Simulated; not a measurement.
# How long does CCSD(T) take for InH2SOBr?

InH2SOBr (SMILES [OH][In]([SH])[Br]) has 6 atoms, and is taken here as neutral and with spin multiplicity 1. A run at the CCSD(T)/def2-TZVPP level (199 basis functions) took 25 s, on 4 threads of an Intel Xeon 6975P-C (Granite Rapids).

Neighbour distances include: In–Br 2.44 Å, In–S 2.37 Å, In–O 1.97 Å, S–H 1.34 Å. Single points, run with an electronic-structure code. Settings: core potential. Each one ran with 4 threads of an Intel Xeon 6975P-C (Granite Rapids).

| Method | Basis | Energy (hartree) | Correlation energy (hartree) | HOMO–LUMO gap (eV) | Dipole (D) | Wall time | Notes |
| --- | --- | --- | --- | --- | --- | --- | --- |
| BLYP-D4 | def2-TZVPP (199 functions) | −3239.04697 | – | 3.62 | – | 0.95 s |  |
| revPBE-D4 | def2-TZVPP (199 functions) | −3238.81149 | – | 3.80 | – | 0.90 s |  |
| B97M-V | def2-TZVPP (199 functions) | −3238.48296 | – | 4.27 | – | 3.5 s |  |
| r²SCAN-D4 | def2-TZVPP (199 functions) | −3239.06486 | – | 4.26 | 2.77 | 2.0 s | also forces |
| HSE06-D4 | def2-TZVPP (199 functions) | −3238.54942 | – | 5.09 | – | 1.6 s |  |
| PBE0-D4 | def2-TZVPP (199 functions) | −3238.55690 | – | 5.86 | – | 1.5 s |  |
| r²SCANh-D4 | def2-TZVPP (199 functions) | −3239.04306 | – | 5.03 | – | 2.4 s |  |
| B2PLYP | def2-TZVPP (199 functions) | −3238.29871 | – | – | – | 2.7 s | 19 frozen orbitals |
| MP2 | def2-QZVPP (358 functions) | −3236.93145 | −1.51595 | – | – | 7.5 s | 19 frozen orbitals |
| RPA@PBE | def2-TZVPP (199 functions) | −3236.74039 | −1.45810 | – | – | 2.4 s | 19 frozen orbitals |
| CCSD(T) | def2-TZVPP (199 functions) | −3236.37266 | −1.02302 | – | – | 25 s | 19 frozen orbitals |

With matching settings and hardware, B2PLYP/def2-TZVPP took about 0.75 times as long as B97M-V/def2-TZVPP, RPA@PBE/def2-TZVPP about 0.68 times and CCSD(T)/def2-TZVPP about 6.9 times. A ratio under one can come from fewer iterations or a quieter host. No ratio to B97M-V/def2-TZVPP is drawn for MP2/def2-QZVPP, since the runs differ in settings.

Neighbour distances at the start include: In–Br 2.49 Å, In–S 2.40 Å, In–O 1.95 Å, S–H 1.33 Å. Geometry optimisation, computed with an electronic-structure code. Settings: def2-TZVP (178 functions); core potential. PBE0-D4 took 17 s on one NVIDIA H100 GPU and 2 threads of an AMD EPYC 7R13 (Zen 3). Result: energy −3238.55685 hartree, dipole 0.82 D.

The CCSD(T)/def2-TZVPP run was launched with `dft run in.yaml --threads 4 --pin off --events-out ev --progress --plain --max-ram 10444MiB`.

Times are wall-clock times, each measured once on a shared host, where other jobs can slow it. Other jobs may have used the GPU too. The times of the program are those of a development build of December 2026. Unless noted, its times include a search for a lower state from other starts. The results hold for the settings shown, and need not be converged.
